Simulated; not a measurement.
# Si3H3: results and run times by method

Si3H3 has 6 atoms, and is taken here with a charge of −1 and with spin multiplicity 1. A run at the CCSD(T)/def2-SVPD level (96 basis functions) needed 13 s, on 1 thread of an AMD EPYC (Zen 3).

Neighbour distances: Si–Si 2.25 to 2.49 Å, Si–H 1.51 to 1.65 Å. Single points, run with an electronic-structure code. Each one ran with 1 thread of an AMD EPYC (Zen 3).
- PBE0 (def2-TZVPD, 156 functions; also forces): 12 s; energy −869.92376 hartree, HOMO–LUMO gap 3.91 eV
- MP2 (def2-TZVPPD, 195 functions; 15 frozen orbitals): 14 s; energy −868.88058 hartree, correlation energy −0.37950 hartree
- CCSD(T) (def2-SVPD, 96 functions; 15 frozen orbitals): 13 s; energy −868.58265 hartree, correlation energy −0.38103 hartree

No ratio to PBE0/def2-TZVPD is drawn for MP2/def2-TZVPPD or CCSD(T)/def2-SVPD, since the runs differ in settings.

The CCSD(T)/def2-SVPD run was launched with `dft run input.yaml --threads 1 --pin off --max-ram 2610MiB --events-out events.jsonl --progress --plain --runs-dir runs`.

Each time is the wall time of a single run on a shared host, where other jobs can slow it. The times of the program are those of a development build of December 2026. Unless noted, its times include a search for a lower state from other starts. The results hold for the settings shown, and need not be converged.
